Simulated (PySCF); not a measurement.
# How long does PBE0 take for C4H7NO?

C4H7NO (SMILES [H]N=CC=CCO) has 13 atoms, and is taken here as neutral and with spin multiplicity 1. An NMR calculation at the PBE0/pcSseg-1 level (137 basis functions) finished in 19 s in PySCF, on 1 thread of an Arm Neoverse N1.

Neighbour distances include: C–O 1.41 Å, C–N 1.26 Å, C–C 1.33 to 1.50 Å, O–H 0.96 Å. NMR calculations with field gradients, run with PySCF 2.14.0 (with in-house routines). Settings: density fitting. Each one ran with 1 thread of an Arm Neoverse N1.

| Method | Basis | Mean C shielding (ppm) | Mean H shielding (ppm) | HOMO–LUMO gap (eV) | Wall time | Notes |
| --- | --- | --- | --- | --- | --- | --- |
| B97-D | 3-21G (68 functions) | 94.8 | 27.44 | 3.39 | 11 s | also a triplet excitation |
| PBE0 | pcSseg-1 (137 functions) | 53.8 | 25.88 | 6.12 | 19 s |  |

No cost ratio is given, since the runs differ in settings.

Each time is the wall time of a single run on a host shared with other jobs, which makes it rough. Results belong to these settings; their convergence is not shown here.
